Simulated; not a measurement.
# C3H12GeN2: results and run times by method

C3H12GeN2 (SMILES C[CH](C)[GeH]([NH2])[NH2]) has 18 atoms, and is taken here as neutral and with spin multiplicity 1. A run at the CCSD(T)/def2-SVP level (162 basis functions) finished in 55 s, on 4 threads of an Arm Neoverse V1. Every run below took under a minute.

Neighbour distances include: Ge–N 1.84 to 1.85 Å, Ge–C 1.96 Å, C–C 1.53 Å, Ge–H 1.55 Å. Single points, run with an electronic-structure code. Each one ran with 4 threads of an Arm Neoverse V1.
- MP2 (def2-TZVPP, 371 functions; 14 frozen orbitals): 12 s; energy −2306.21293 hartree, correlation energy −1.23110 hartree
- CCSD(T) (def2-SVP, 162 functions; 14 frozen orbitals): 55 s; energy −2305.56173 hartree, correlation energy −1.11157 hartree

No cost ratio is given, since the runs differ in settings.

Another geometry was used too. Neighbour distances include: Ge–N 1.82 to 1.84 Å, Ge–C 2.00 Å, C–C 1.52 Å, Ge–H 1.53 Å. Single point, run with an electronic-structure code. Settings: def2-SVP (162 functions); no search from other starts. r²SCAN-D4 took 2.3 s on 4 threads of an Arm Neoverse V1. Result: energy −2307.49992 hartree.

The CCSD(T)/def2-SVP run was launched with `dft run input.yaml --threads 4 --pin off --max-ram 7830MiB --events-out events.jsonl --progress --plain --runs-dir runs`.

Times are wall-clock times, each measured once on a shared host, where other jobs can slow it. The program was a development build of December 2026, and later builds may differ in speed. Unless noted, its times include a search for a lower state from other starts. Results belong to these settings; their convergence is not shown here.
